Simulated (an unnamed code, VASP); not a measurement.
# Al2AsN at 3 levels of theory: results, times and hardware

The system is a crystal of composition Al2AsN. A run at the HSE06 level (4 atoms, 4×4×4 k mesh) finished in 16 s in the unnamed code, on 4 threads of an Arm Neoverse N1.

Cell: 4 atoms, space group P4/mmm, edges of 3.389, 3.389 and 4.703 Å, angles of 90°, 13.50 Å³ per atom. Single points with forces, stress and fields on a grid, run with the unnamed code. Settings: plane waves to 420 eV with PAW; no spin polarisation. Each one ran with 4 threads of an Arm Neoverse N1.
- PBE (6×6×4 mesh): 1.4 s; no gap, pressure 3.6 GPa
- HSE06 (4×4×4 mesh): 16 s; no gap, pressure −0.4 GPa

No cost ratio is given, since the runs differ in settings.

The cell is the same as above. Single points with forces and stress, computed with VASP 6.6.1. Settings: plane waves to 520 eV with PAW (Al, As, N); an 8×8×6 k mesh; no spin polarisation. Each run used 1 MPI rank on an AMD EPYC 9R45 (Zen 5).
- PBE: no gap, pressure 4.2 GPa
- r²SCAN (also fields on a grid): no gap, pressure 0.1 GPa

The HSE06 run was launched with `dft run input.yaml --threads 4 --pin off --max-ram 3686MiB --backend cpu --events-out ev --progress --plain --runs-dir out`.

Times are wall-clock times, each measured once on a host shared with other jobs, which makes it rough. The times of the unnamed code are those of a development build of December 2026. The 4×4×4 mesh is coarse, and a denser one would cost more. Results belong to these settings; their convergence is not shown here.
